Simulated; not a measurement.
# C2H6B2Se at 11 levels of theory: results, times and hardware

C2H6B2Se has 11 atoms, and is taken here as neutral and with spin multiplicity 1. A run at the CCSD(T)/def2-TZVPP level (256 basis functions) took 3.3 min, on 4 threads of an Arm Neoverse V2.

Neighbour distances include: C–Se 2.00 Å, B–Se 1.95 to 2.29 Å, B–C 1.57 to 1.58 Å, B–B 1.65 Å. Single points, run with an electronic-structure code. Each run used 4 threads of an Arm Neoverse V2.

| Method | Basis | Energy (hartree) | Correlation energy (hartree) | HOMO–LUMO gap (eV) | Dipole (D) | Wall time | Notes |
| --- | --- | --- | --- | --- | --- | --- | --- |
| LDA | def2-TZVPP (256 functions) | −2526.37156 | – | 3.36 | – | 1.2 s |  |
| revPBE-D4 | def2-TZVPP (256 functions) | −2530.90803 | – | 3.51 | – | 2.0 s |  |
| B97M-V | def2-TZVPP (256 functions) | −2530.70673 | – | 3.98 | – | 10 s |  |
| r²SCAN-D4 | def2-TZVPP (256 functions) | −2531.02153 | – | 3.92 | 0.80 | 4.8 s | also forces |
| HSE06-D4 | def2-TZVPP (256 functions) | −2530.66304 | – | 4.71 | – | 3.4 s |  |
| PBE0-D4 | def2-TZVPP (256 functions) | −2530.66919 | – | 5.49 | – | 3.0 s |  |
| r²SCANh-D4 | def2-TZVPP (256 functions) | −2531.01484 | – | 4.66 | – | 5.5 s |  |
| B2PLYP | def2-TZVPP (256 functions) | −2530.60447 | – | – | – | 6.0 s | 13 frozen orbitals |
| MP2 | def2-QZVPP (497 functions) | −2529.67703 | −1.15384 | – | – | 26 s | 13 frozen orbitals |
| RPA@PBE | def2-TZVPP (256 functions) | −2529.75791 | −1.34281 | – | – | 6.0 s | 13 frozen orbitals |
| CCSD(T) | def2-TZVPP (256 functions) | −2529.36405 | −0.89360 | – | – | 3.3 min | 13 frozen orbitals |

On like hardware and at like settings, B2PLYP/def2-TZVPP took about 4.8 times as long as LDA/def2-TZVPP, RPA@PBE/def2-TZVPP about 4.8 times and CCSD(T)/def2-TZVPP about 160 times. No ratio to LDA/def2-TZVPP is drawn for r²SCAN-D4/def2-TZVPP or MP2/def2-QZVPP, since the runs differ in settings.

The CCSD(T)/def2-TZVPP run was launched with `dft run in.yaml --threads 4 --pin off --events-out ev --progress --plain --max-ram 10444MiB`.

Each time is the wall time of a single run on a shared host, where other jobs can slow it. The program was a development build of December 2026, and later builds may differ in speed. Unless noted, its times include a search for a lower state from other starts. Results belong to these settings; their convergence is not shown here.
